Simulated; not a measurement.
# Li20 at 7 levels of theory: results, times and hardware

Li20 has 20 atoms, and is taken here with a charge of +1 and with spin multiplicity 4, which need not be its ground state. A run at the MP2/def2-TZVP level (280 basis functions) took 39 s, on 4 threads of an Intel Xeon 6975P-C (Granite Rapids), building on an earlier run. Every run below took under five minutes.

Neighbour distances: Li–Li 2.87 to 3.19 Å. Single points, run with an electronic-structure code. Settings: unrestricted; no search from other starts. Each one ran with 4 threads of an Intel Xeon 6975P-C (Granite Rapids).

| Method | Basis | Energy (hartree) | Correlation energy (hartree) | Wall time | Notes |
| --- | --- | --- | --- | --- | --- |
| LDA | def2-TZVP (280 functions) | −147.56517 | – | 9.0 s | started from an earlier run |
| PBE | def2-TZVP (280 functions) | −149.84558 | – | 16 s | started from an earlier run |
| r²SCAN | def2-TZVP (280 functions) | −150.17822 | – | 47 s | started from an earlier run |
| HF | STO-3G (100 functions) | −146.69860 | – | 5.0 s |  |
| PBE0 | def2-TZVP (280 functions) | −149.92099 | – | 37 s | started from an earlier run |
| ωB97M-V | def2-TZVP (280 functions) | −150.01231 | – | 2.0 min | started from an earlier run |
| MP2 | def2-TZVP (280 functions) | −149.66247 | −0.81370 | 39 s | no frozen orbitals; started from an earlier run |

No ratio to PBE/def2-TZVP is drawn for the higher levels, because of a start from an earlier run. ⟨S²⟩ of the unrestricted determinant reaches 5.94, against 3.75 for a pure spin state.

The MP2/def2-TZVP run was launched with `dft run in.yaml --threads 4 --pin off --events-out ev --progress --plain --max-ram 8704MiB`.

Each time is the wall time of a single run on a host shared with other jobs, which makes it rough. The times of the program are those of a development build of December 2026. Results belong to these settings; their convergence is not shown here.
